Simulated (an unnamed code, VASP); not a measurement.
# The cost of calculations on Ti5Te4

The system is a crystal of composition Ti5Te4.

Starting cell: 9 atoms, space group I4/m, edges of 7.430 Å, angles of 93.7°, 93.7° and 150.6°, 21.65 Å³ per atom. Relaxations of cell and atoms, computed with the unnamed code. Settings: a 5×5×5 k mesh; no spin polarisation. Hardware for each run: 4 threads of an AMD EPYC 9R45 (Zen 5).
- PBE (plane waves to 420 eV with PAW (an earlier set)): 12 s; relaxed volume 21.74 Å³/atom, no gap
- PBEsol (plane waves to 420 eV with PAW (an earlier set)): 12 s; relaxed volume 20.69 Å³/atom, no gap
- r²SCAN (plane waves to 500 eV with PAW (an earlier set)): 25 s; relaxed volume 21.74 Å³/atom, no gap

No ratio to PBE is drawn for r²SCAN, since the runs differ in settings.

Another cell: 9 atoms, space group I4/m, edges of 3.783, 7.453 and 7.453 Å, angles of 93.7°, 104.7° and 75.3°, 21.84 Å³ per atom. Single point with forces, stress and fields on a grid, run with VASP 6.6.1. Settings: plane waves to 520 eV with PAW (Te, Ti_sv); a 3×3×3 k mesh; no spin polarisation; HSE06 (PRECFOCK = Fast). Result: no gap, pressure −3.7 GPa, largest force 0.323 eV/Å.

Each step of the HSE06 run was launched with `mpirun -np 4 vasp_std > vasp.out`.

Times are wall-clock times, each measured once on a host shared with other jobs, which makes it rough. The unnamed code was a development build of December 2026, and later builds may differ in speed. The 3×3×3 mesh is coarse, and a denser one would cost more. Results belong to these settings; their convergence is not shown here.
